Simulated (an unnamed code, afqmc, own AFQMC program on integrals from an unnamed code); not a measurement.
# Timings for VH4: PBE, CCSD(T) and more

VH4 has 5 atoms, and is taken here as neutral and with spin multiplicity 6, which need not be its ground state. A run at the CCSD(T)/def2-QZVPP level (213 basis functions) finished in 64 s in the unnamed code, on one NVIDIA H100 GPU and 1 thread of an AMD EPYC 7R13 (Zen 3).

Neighbour distances: V–H 1.72 Å. Single points, computed with the unnamed code. Settings: unrestricted.

| Method | Basis | Energy (hartree) | Correlation energy (hartree) | Dipole (D) | Wall time | Hardware | Notes |
| --- | --- | --- | --- | --- | --- | --- | --- |
| PBE | def2-SVP (51 functions) | −945.70329 | – | – | 31 s | 1 thread, Arm Neoverse V2 |  |
| revPBE | def2-SVP (51 functions) | −945.84665 | – | – | 32 s | 1 thread, Arm Neoverse V2 |  |
| r²SCAN | def2-SVP (51 functions) | −945.91484 | – | 0.38 | 81 s | 1 thread, Arm Neoverse V2 | also forces |
| HF | def2-SVP (51 functions) | −944.80678 | – | – | 3.7 s | 1 thread, Arm Neoverse V2 |  |
| B3LYP | def2-SVP (51 functions) | −945.96951 | – | – | 37 s | 1 thread, Arm Neoverse V2 |  |
| PBE0 | def2-SVP (51 functions) | −945.72176 | – | 0.34 | 21 s | 1 thread, Arm Neoverse V2 | also forces |
| ωB97M-V | def2-SVP (51 functions) | −945.83809 | – | 0.39 | 1.7 min | 1 thread, Arm Neoverse V2 | also forces |
| B2PLYP | def2-SVP (51 functions) | −945.63982 | – | – | 69 s | 1 thread, Arm Neoverse V2 | 9 frozen orbitals |
| MP2 | STO-3G (22 functions) | −935.07336 | −0.02769 | – | 0.33 s | 1 thread, Arm Neoverse V2 | 9 frozen orbitals; no search from other starts; also forces |
| RPA@PBE | def2-SVP (51 functions) | −945.07423 | −0.35203 | – | 35 s | 1 thread, Arm Neoverse V2 | 9 frozen orbitals |
| CCSD(T) | def2-TZVPP (120 functions) | −945.09951 | −0.15723 | – | 28 s | 1 × NVIDIA H100 + 1 thread, AMD EPYC 7R13 (Zen 3) | 9 frozen orbitals |
| CCSD(T) | def2-QZVPP (213 functions) | −945.12562 | −0.16410 | – | 64 s | 1 × NVIDIA H100 + 1 thread, AMD EPYC 7R13 (Zen 3) | 9 frozen orbitals |
| CCSDT(Q) | def2-TZVP (69 functions) | −945.07492 | −0.13948 | – | 25 s | 1 × NVIDIA H100 + 1 thread, AMD EPYC 7R13 (Zen 3) | 9 frozen orbitals |

No ratio to PBE/def2-SVP is drawn for the higher levels, because of different hardware or settings or searches for a lower state. The T1 diagnostic reaches 0.093, so coupled cluster is less dependable here than usual.

The geometry is the same as above. Single point, run with afqmc (an in-house AFQMC program). Settings: def2-TZVP (69 functions); unrestricted; 9 correlated electrons; integrals made beforehand. AFQMC/CISD (phaseless, with the CISD trial state; statistical error 0.10 millihartree) result: energy −945.07278 hartree.

The CCSD(T)/def2-QZVPP run was launched with `dft run in.yaml --threads 1 --pin off --events-out ev --progress --plain --max-ram 24576MiB --backend cuda --devices 0, --max-vram 18GiB`.

Times are wall-clock times, each measured once on a shared host, where other jobs can slow it. Other jobs may have used the GPU too. The times of the unnamed code are those of a development build of December 2026. Unless noted, its times include a search for a lower state from other starts. Results belong to these settings; their convergence is not shown here.
